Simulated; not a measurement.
SnH2O3 at 3 levels of theory: results, times and hardware

SnH2O3 has 6 atoms, and is taken here with a charge of +1 and with spin multiplicity 2. A run at the PBE0-D4/def2-TZVP level (155 basis functions) finished in 3.0 s, on 4 threads of an Arm Neoverse V1, building on an earlier run. Every run below took under ten seconds.

Neighbour distances: Sn–O 2.02 to 2.45 Å, O–O 1.49 Å, O–H 0.98 Å. Single points, computed with an electronic-structure code. Settings: def2-TZVP (155 functions); unrestricted; no search from other starts; core potential; started from an earlier run. Hardware for each run: 4 threads of an Arm Neoverse V1.

Method     Energy (hartree)  Wall time
PBE-D4     −440.67822        2.1 s
r²SCAN-D4  −440.86326        4.5 s
PBE0-D4    −440.64722        3.0 s

No ratio to PBE-D4 is drawn for r²SCAN-D4 or PBE0-D4, because of a start from an earlier run.

The PBE0-D4 run was launched with:
    dft run in.yaml --threads 4 --pin off --events-out ev --progress --plain --max-ram 3916MiB

Times are wall-clock times, each measured once on a host shared with other jobs, which makes it rough. The times of the program are those of a development build of December 2026. Results belong to these settings; their convergence is not shown here.
